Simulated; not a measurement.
# What HF and r²SCAN cost for GaAlBH3

GaAlBH3 (SMILES [BH]1[AlH2-][Ga+]1) has 6 atoms, and is taken here as neutral and with spin multiplicity 1. A run at the r²SCAN-D4/def2-SVP level (79 basis functions) took 2.0 s, on 2 threads of an Intel Xeon at 2.5 GHz (Skylake/Cascade Lake). Every run below took under ten seconds.

Neighbour distances include: Ga–Al 2.79 Å, Ga–B 2.08 Å, Al–B 2.05 Å, Al–H 1.58 to 1.65 Å. Single points, computed with an electronic-structure code. Each run used 2 threads of an Intel Xeon at 2.5 GHz (Skylake/Cascade Lake).
- r²SCAN-D4 (def2-SVP, 79 functions; no search from other starts): 2.0 s; energy −2193.41389 hartree
- HF (STO-3G, 35 functions): 1.3 s; energy −2165.80364 hartree

No cost ratio is given, since the runs differ in settings.

The r²SCAN-D4/def2-SVP run was launched with `dft run input.yaml --threads 2 --pin off --max-ram 4350MiB --events-out events.jsonl --progress --plain --runs-dir runs`.

Times are wall-clock times, each measured once on a host shared with other jobs, which makes it rough. The times of the program are those of a development build of December 2026. Unless noted, its times include a search for a lower state from other starts. Results belong to these settings; their convergence is not shown here.
